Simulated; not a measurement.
# The cost of calculations on C4H7Li

C4H7Li has 12 atoms, and is taken here as neutral and with spin multiplicity 1. A run at the r²SCAN-D4/def2-SVP level (100 basis functions) finished in 2.0 s, on 2 threads of an Arm Neoverse V2.

Neighbour distances: C–C 1.49 to 1.52 Å, Li–C 1.88 Å, C–H 1.09 to 1.10 Å. Single points, run with an electronic-structure code. Hardware for each run: 2 threads of an Arm Neoverse V2.

| Method | Basis | Energy (hartree) | Wall time | Notes |
| --- | --- | --- | --- | --- |
| r²SCAN-D4 | def2-SVP (100 functions) | −163.86353 | 2.0 s | no search from other starts |
| HF | STO-3G (32 functions) | −160.94676 | 0.12 s |  |

No ratio is drawn from the two times, since the runs differ in settings.

The r²SCAN-D4/def2-SVP run was launched with `dft run input.yaml --threads 2 --pin off --max-ram 4350MiB --events-out events.jsonl --progress --plain --runs-dir runs`.

Each time is the wall time of a single run on a shared host, where other jobs can slow it. The program was a development build of December 2026, and later builds may differ in speed. Unless noted, its times include a search for a lower state from other starts. Results belong to these settings; their convergence is not shown here.
